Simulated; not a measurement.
# What PBE and CCSD(T) cost for CHGeSi

CHGeSi has 4 atoms, and is taken here with a charge of +1 and with spin multiplicity 3, which need not be its ground state. A run at the CCSD(T)/cc-pVDZ level (64 basis functions) needed 1.8 min, on 1 thread of an Intel Xeon at 2.5 GHz. Every run below took under five minutes.

Neighbour distances: Ge–C 1.79 Å, Si–C 1.69 Å, Ge–H 1.57 Å. Single points, run with an electronic-structure code. Settings: cc-pVDZ (64 functions); unrestricted. Each run used 1 thread of an Intel Xeon at 2.5 GHz.

| Method | Energy (hartree) | Correlation energy (hartree) | Wall time | Notes |
| --- | --- | --- | --- | --- |
| LDA | −2400.02087 | – | 6.0 s |  |
| PBE | −2404.19760 | – | 9.0 s |  |
| B97M-V | −2404.24590 | – | 48 s |  |
| r²SCAN | −2404.64308 | – | 28 s |  |
| HF | −2402.30945 | – | 46 s |  |
| B3LYP | −2404.77182 | – | 13 s |  |
| PBE0 | −2404.27232 | – | 14 s |  |
| ωB97M-V | −2404.56273 | – | 43 s |  |
| B2PLYP | −2404.12561 | – | 32 s | 20 frozen orbitals |
| MP2 | −2402.55061 | −0.24116 | 24 s | 15 frozen orbitals |
| RPA@PBE | −2402.70608 | −0.45718 | 17 s | 20 frozen orbitals |
| CCSD(T) | −2402.58461 | −0.27517 | 1.8 min | 20 frozen orbitals |

No ratio to PBE is drawn for the higher levels, because of searches for a lower state. A busy host probably lengthened the run of HF.

The CCSD(T) run was launched with `dft run in.yaml --threads 1 --pin off --events-out ev --progress --plain --max-ram 2393MiB`.

Each time is the wall time of a single run on a shared host, where other jobs can slow it. The times of the program are those of a development build of December 2026. Unless noted, its times include a search for a lower state from other starts. The results hold for the settings shown, and need not be converged.
